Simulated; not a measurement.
# How long does r²SCAN take for C3H6K?

C3H6K has 10 atoms, and is taken here with a charge of +1 and with spin multiplicity 1. A run at the r²SCAN-D4/def2-SVP level (96 basis functions) finished in 4.8 s, on 2 threads of an AMD EPYC (Zen 3). Every run below took under ten seconds.

Neighbour distances: K–C 2.87 to 3.16 Å, C–C 1.20 to 1.44 Å, K–H 2.67 Å, C–H 1.06 to 1.09 Å. No bond of normal length joins C3H5K and H, which come within 0.81 Å. Single points, run with an electronic-structure code. Each run used 2 threads of an AMD EPYC (Zen 3).

| Method | Basis | Energy (hartree) | Wall time | Notes |
| --- | --- | --- | --- | --- |
| r²SCAN-D4 | def2-SVP (96 functions) | −717.30963 | 4.8 s | no search from other starts |
| HF | STO-3G (34 functions) | −708.59111 | 1.0 s |  |

No cost ratio is given, since the runs differ in settings.

The r²SCAN-D4/def2-SVP run was launched with `dft run input.yaml --threads 2 --pin off --max-ram 4350MiB --events-out events.jsonl --progress --plain --runs-dir runs`.

Each time is the wall time of a single run on a shared host, where other jobs can slow it. The program was a development build of December 2026, and later builds may differ in speed. Unless noted, its times include a search for a lower state from other starts. Results belong to these settings; their convergence is not shown here.
